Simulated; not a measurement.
# C6H5BS: results and run times by method

C6H5BS (SMILES C#CC1=CBC(S)=C1) has 13 atoms, and is taken here as neutral and with spin multiplicity 1. A run at the r²SCAN-D4/def2-SVP level (141 basis functions) needed 6.6 s, on 2 threads of an AMD EPYC (Zen 3).

Neighbour distances include: C–S 1.75 Å, C–C 1.20 to 1.48 Å, B–C 1.54 to 1.60 Å, S–H 1.33 Å. Single points, computed with an electronic-structure code. Hardware for each run: 2 threads of an AMD EPYC (Zen 3).

| Method | Basis | Energy (hartree) | HOMO–LUMO gap (eV) | Wall time | Notes |
| --- | --- | --- | --- | --- | --- |
| r²SCAN-D4 | def2-SVP (141 functions) | −654.06487 | 1.19 | 6.6 s | no search from other starts |
| HF | STO-3G (49 functions) | −644.72906 | – | 1.0 s |  |

No cost ratio is given, since the runs differ in settings.

The r²SCAN-D4/def2-SVP run was launched with `dft run input.yaml --threads 2 --pin off --max-ram 5220MiB --events-out events.jsonl --progress --plain --runs-dir runs`.

Each time is the wall time of a single run on a shared host, where other jobs can slow it. The program was a development build of December 2026, and later builds may differ in speed. Unless noted, its times include a search for a lower state from other starts. The results hold for the settings shown, and need not be converged.
